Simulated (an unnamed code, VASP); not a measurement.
# What r²SCAN cost for Al2SbP3

The system is a crystal of composition Al2SbP3. A relaxation of cell and atoms at the r²SCAN+rVV10 level (6 atoms, 12×12×4 k mesh) took 26 min in VASP, with 1 MPI rank on an AMD EPYC (Zen 5).

Starting cell: 6 atoms, space group P-3m1, edges of 3.711, 3.711 and 8.929 Å, angles of 90°, 90° and 120°, 17.75 Å³ per atom. Relaxation of cell and atoms, computed with VASP 6.6.1. Settings: plane waves to 600 eV with PAW (Al, P, Sb); a 12×12×4 k mesh; no spin polarisation. r²SCAN+rVV10 took 26 min with 1 MPI rank on an AMD EPYC (Zen 5). Result: relaxed volume 17.89 Å³/atom, no gap.

The time of r²SCAN+rVV10 includes a first step with PBE, which took 73 s.

Starting cell: 6 atoms, space group P-3m1, edges of 4.086, 4.086 and 10.106 Å, angles of 90°, 90° and 120°, 24.35 Å³ per atom. Relaxation of cell and atoms, run with the unnamed code. Further output: fields on a grid. Settings: plane waves to 420 eV with PAW; a 6×6×2 k mesh; no spin polarisation; PBEsol. Result: relaxed volume 17.75 Å³/atom, no gap.

Each step of the r²SCAN+rVV10 run was launched with `mpirun -np 1 vasp_std > vasp.out`.

Each time is the wall time of a single run on a shared host, where other jobs can slow it. Results belong to these settings; their convergence is not shown here.
